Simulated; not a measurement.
# The cost of calculations on C3H3

C3H3 has 6 atoms, and is taken here with a charge of +1 and with spin multiplicity 3, which need not be its ground state. A run at the CCSD(T)/def2-QZVPP level (258 basis functions) needed 36 min, on 4 threads of an Arm Neoverse V1.

Neighbour distances: C–C 1.28 to 1.32 Å, C–H 1.08 to 1.09 Å. Single points, computed with an electronic-structure code. Settings: unrestricted. Each run used 4 threads of an Arm Neoverse V1.

| Method | Basis | Energy (hartree) | Correlation energy (hartree) | Wall time | Notes |
| --- | --- | --- | --- | --- | --- |
| LDA | def2-TZVPP | −114.55996 | – | 0.72 s |  |
| PBE-D4 | def2-TZVPP | −115.51438 | – | 1.4 s |  |
| r²SCAN-D4 | def2-TZVPP | −115.60272 | – | 2.4 s |  |
| B3LYP-D4 | def2-TZVPP | −115.67750 | – | 1.2 s |  |
| PBE0-D4 | def2-SVP (57 functions) | −115.39422 | – | 0.50 s |  |
| ωB97M-V | def2-TZVPP | −115.61140 | – | 4.3 s |  |
| B2PLYP | def2-TZVPP | −115.55756 | – | 2.1 s | 3 frozen orbitals |
| CCSD(T) | def2-TZVPP | −115.39624 | −0.43174 | 15 s | 3 frozen orbitals |
| CCSD(T) | def2-QZVPP (258 functions) | −115.42416 | −0.45484 | 36 min | 3 frozen orbitals |

No ratio to PBE-D4/def2-TZVPP is drawn for the higher levels, because of different settings or searches for a lower state. ⟨S²⟩ of the unrestricted determinant reaches 2.16, against 2.00 for a pure spin state.

The CCSD(T)/def2-QZVPP run was launched with `dft run input.yaml --threads 4 --pin off --max-ram 10240MiB --backend cpu --events-out ev --progress --plain --runs-dir out`.

Times are wall-clock times, each measured once on a host shared with other jobs, which makes it rough. The times of the program are those of a development build of December 2026. Unless noted, its times include a search for a lower state from other starts. The results hold for the settings shown, and need not be converged.
